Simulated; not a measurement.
# Timings for VO3: PBE, CCSD(T) and more

VO3 has 4 atoms, and is taken here with a charge of −1 and with spin multiplicity 1. A run at the CCSD(T)/def2-TZVPPD level (187 basis functions) needed 97 s, on 4 threads of an Arm Neoverse N1, building on an earlier run.

Neighbour distances: V–O 1.65 Å. Single points, run with an electronic-structure code. Settings: no search from other starts. Each run used 4 threads of an Arm Neoverse N1.

| Method | Basis | Energy (hartree) | Correlation energy (hartree) | HOMO–LUMO gap (eV) | Wall time | Notes |
| --- | --- | --- | --- | --- | --- | --- |
| LDA | def2-TZVPD (168 functions) | −1166.26482 | – | 1.78 | 1.1 s | started from an earlier run |
| PBE-D4 | def2-TZVPD (168 functions) | −1169.53548 | – | 1.89 | 1.9 s | started from an earlier run |
| r²SCAN-D4 | def2-TZVPD (168 functions) | −1169.82617 | – | 2.33 | 3.9 s | started from an earlier run |
| HF | STO-3G (33 functions) | −1154.58696 | – | 11.36 | 0.30 s |  |
| LC-ωPBE | def2-TZVPD (168 functions) | −1169.58685 | – | 9.34 | 2.5 s | started from an earlier run |
| PBE0-D4 | def2-TZVPD (168 functions) | −1169.47168 | – | 4.36 | 2.8 s | started from an earlier run |
| ωB97M-V | def2-TZVPD (168 functions) | −1169.78936 | – | 8.57 | 9.0 s | started from an earlier run |
| MP2 | def2-TZVPD (168 functions) | −1168.88944 | −1.35719 | – | 3.2 s | 8 frozen orbitals; started from an earlier run |
| RPA@PBE | def2-TZVPD (168 functions) | −1169.26814 | −1.84033 | – | 4.5 s | 8 frozen orbitals; started from an earlier run |
| CCSD(T) | def2-TZVPPD (187 functions) | −1168.92205 | −1.38594 | – | 97 s | 8 frozen orbitals; started from an earlier run |

No ratio to PBE-D4/def2-TZVPD is drawn for the higher levels, because of different settings or a start from an earlier run. The highest filled level lies above zero in at least one run, where the extra charge is then held only by the finite basis.

The CCSD(T)/def2-TZVPPD run was launched with `dft run in.yaml --threads 4 --pin off --events-out ev --progress --plain --max-ram 3916MiB`.

Each time is the wall time of a single run on a shared host, where other jobs can slow it. The program was a development build of December 2026, and later builds may differ in speed. Results belong to these settings; their convergence is not shown here.
